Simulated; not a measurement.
# The cost of calculations on Li2HgO2

The system is a crystal of composition Li2HgO2. A relaxation of cell and atoms at the r²SCAN level (5 atoms, 12×12×12 k mesh) took 2.0 min, on 1 thread of an Arm Neoverse V2. Every run below took under five minutes.

Starting cell: 5 atoms, space group I4/mmm, edges of 6.657 Å, angles of 153.7°, 153.7° and 37.5°, 11.54 Å³ per atom. Relaxations of cell and atoms, run with an electronic-structure code. Settings: a 12×12×12 k mesh; no spin polarisation. Each run used 1 thread of an Arm Neoverse V2.

| Method | Basis | Relaxed volume (Å³/atom) | Gap (eV) | Wall time |
| --- | --- | --- | --- | --- |
| PBE | PAW, 420 eV | 12.06 | 1.23 | 74 s |
| r²SCAN | PAW, 500 eV | 11.55 | 1.43 | 2.0 min |

No ratio is drawn from the two times, since the runs differ in settings.

The r²SCAN run was launched with `dft run input.yaml --threads 1 --pin off --max-ram 2560MiB --backend cpu --events-out ev --progress --plain --runs-dir out`.

Times are wall-clock times, each measured once on a host shared with other jobs, which makes it rough. The program was a development build of December 2026, and later builds may differ in speed. Gaps are read on the k mesh, which can miss the band edges. Results belong to these settings; their convergence is not shown here.
